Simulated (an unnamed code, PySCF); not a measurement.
# C4H8Ge: results and run times by method

C4H8Ge (SMILES [GeH3][CH]1C=CC1) has 13 atoms, and is taken here as neutral and with spin multiplicity 1.

Neighbour distances: Ge–C 1.97 Å, C–C 1.33 to 1.55 Å, Ge–H 1.49 to 1.50 Å, C–H 1.08 to 1.09 Å. Single points, computed with the unnamed code. Hardware for each run: 2 threads of an Intel Xeon at 2.7 GHz.

| Method | Basis | Energy (hartree) | Wall time | Notes |
| --- | --- | --- | --- | --- |
| r²SCAN-D4 | def2-SVP (128 functions) | −2233.68690 | 2.3 s | no search from other starts |
| HF | STO-3G (46 functions) | −2205.98244 | 0.41 s |  |

No ratio is drawn from the two times, since the runs differ in settings.

Neighbour distances: Ge–C 1.97 Å, C–C 1.33 to 1.55 Å, Ge–H 1.49 to 1.50 Å, C–H 1.08 to 1.09 Å. Single point, computed with PySCF 2.14.0 (with in-house routines). Settings: def2-TZVP (220 functions); density fitting; CAM-B3LYP. Result: energy −2234.24726 hartree, HOMO–LUMO gap 9.75 eV, dipole 0.73 D.

The r²SCAN-D4/def2-SVP run was launched with `dft run input.yaml --threads 2 --pin off --max-ram 4350MiB --events-out events.jsonl --progress --plain --runs-dir runs`.

Each time is the wall time of a single run on a host shared with other jobs, which makes it rough. The unnamed code was a development build of December 2026, and later builds may differ in speed. Unless noted, its times include a search for a lower state from other starts. The results hold for the settings shown, and need not be converged.
